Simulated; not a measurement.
# Timings for CNP: PBE, CCSD(T) and more

CNP has 3 atoms, and is taken here as neutral and with spin multiplicity 1. A run at the CCSD(T)/def2-QZVPP level (184 basis functions) needed 34 s, on 1 thread of an Arm Neoverse V1. Every run below took under five minutes.

Neighbour distances: P–N 1.63 Å, C–N 1.20 Å. Single points, run with an electronic-structure code.

| Method | Basis | Energy (hartree) | Correlation energy (hartree) | Wall time | Hardware | Notes |
| --- | --- | --- | --- | --- | --- | --- |
| BLYP | def2-QZVPP (184 functions) | −434.15669 | – | 34 s | 1 thread, Arm Neoverse V1 | unrestricted |
| PBE | def2-QZVPP (184 functions) | −433.89710 | – | 35 s | 1 thread, Arm Neoverse V1 | unrestricted |
| B97M-V | def2-QZVPP (184 functions) | −434.06126 | – | 84 s | 1 thread, Arm Neoverse V1 | unrestricted |
| r²SCAN | def2-QZVPP (184 functions) | −434.08452 | – | 63 s | 1 thread, Arm Neoverse V1 | unrestricted |
| HF | def2-QZVPP (184 functions) | −433.04910 | – | 13 s | 1 thread, Arm Neoverse V1 | unrestricted |
| B3LYP | def2-QZVPP (184 functions) | −434.18391 | – | 27 s | 1 thread, Arm Neoverse V1 | unrestricted |
| PBE0 | def2-QZVPP (184 functions) | −433.91975 | – | 27 s | 1 thread, Arm Neoverse V1 | unrestricted |
| ωB97M-V | def2-QZVPP (184 functions) | −434.11462 | – | 44 s | 1 thread, Arm Neoverse V1 | unrestricted |
| B2PLYP | def2-QZVPP (184 functions) | −433.97740 | – | 25 s | 1 thread, Arm Neoverse V1 | 7 frozen orbitals; unrestricted |
| RPA@PBE | cc-pVDZ (46 functions) | −433.51897 | −0.55833 | 4.5 s | 1 thread, AMD EPYC 7R13 (Zen 3) | 7 frozen orbitals; unrestricted |
| CCSD(T) | def2-QZVPP (184 functions) | −433.51335 | −0.51632 | 34 s | 1 thread, Arm Neoverse V1 | 7 frozen orbitals |

No ratio to PBE/def2-QZVPP is drawn for the higher levels, because of different hardware or settings or searches for a lower state. ⟨S²⟩ of the unrestricted determinant reaches 1.07, against 0.00 for a pure spin state.

The CCSD(T)/def2-QZVPP run was launched with `dft run in.yaml --threads 1 --pin off --events-out ev --progress --plain --max-ram 2393MiB`.

Times are wall-clock times, each measured once on a host shared with other jobs, which makes it rough. The program was a development build of December 2026, and later builds may differ in speed. Unless noted, its times include a search for a lower state from other starts. The results hold for the settings shown, and need not be converged.
